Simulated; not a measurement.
# How long does PBE0 take for C8La?

C8La has 9 atoms, and is taken here with a charge of −1 and with spin multiplicity 3, which need not be its ground state. A run at the PBE0-D4/def2-TZVPD level (339 basis functions) took 3.9 min, on 4 threads of an Arm Neoverse V2.

Neighbour distances: La–C 2.48 to 3.13 Å, C–C 1.24 to 1.36 Å. Single points, computed with an electronic-structure code. Settings: def2-TZVPD (339 functions); unrestricted; no search from other starts; core potential. Each one ran with 4 threads of an Arm Neoverse V2.

| Method | Energy (hartree) | Wall time | Notes |
| --- | --- | --- | --- |
| PBE-D4 | −335.94025 | 32 s | started from an earlier run |
| r²SCAN-D4 | −336.12300 | 80 s | started from an earlier run |
| PBE0-D4 | −335.89799 | 3.9 min |  |

No ratio to PBE-D4 is drawn for r²SCAN-D4 or PBE0-D4, because of different settings or a start from an earlier run. The highest filled level lies above zero in at least one run, where the extra charge is then held only by the finite basis.

The PBE0-D4 run was launched with `dft run in.yaml --threads 4 --pin off --events-out ev --progress --plain --max-ram 4787MiB`.

Times are wall-clock times, each measured once on a shared host, where other jobs can slow it. The program was a development build of December 2026, and later builds may differ in speed. The results hold for the settings shown, and need not be converged.
